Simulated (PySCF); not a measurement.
# C3H6B2Cl2O2 at 3 levels of theory: results, times and hardware

C3H6B2Cl2O2 (SMILES ClB(Cl)C1CCOBO1) has 15 atoms, and is taken here as neutral and with spin multiplicity 1. An NMR calculation at the PBE0/pcSseg-1 level (197 basis functions) needed 29 s in PySCF, on 1 thread of an Intel Xeon 6975P-C (Granite Rapids).

Neighbour distances include: B–Cl 1.70 to 1.72 Å, C–O 1.41 to 1.43 Å, B–O 1.35 Å, C–C 1.53 to 1.54 Å. NMR calculations, computed with PySCF 2.14.0 (with in-house routines). Settings: density fitting. Each one ran with 1 thread of an Intel Xeon 6975P-C (Granite Rapids).

| Method | Basis | Mean C shielding (ppm) | Mean H shielding (ppm) | HOMO–LUMO gap (eV) | Wall time | Notes |
| --- | --- | --- | --- | --- | --- | --- |
| BP86 | pcseg-1 (164 functions) | 132.0 | 28.10 | 4.52 | 14 s | continuum solvent, acetone |
| PBE0 | pcSseg-1 (197 functions) | 129.1 | 28.30 | 6.89 | 29 s | also field gradients and fields on a grid |
| mPW1PW91 | def2-SVPD (248 functions) | 139.8 | 28.42 | 6.86 | 36 s | also field gradients and fields on a grid |

No ratio to BP86/pcseg-1 is drawn for PBE0/pcSseg-1 or mPW1PW91/def2-SVPD, since the runs differ in settings.

Each time is the wall time of a single run on a shared host, where other jobs can slow it. The results hold for the settings shown, and need not be converged.
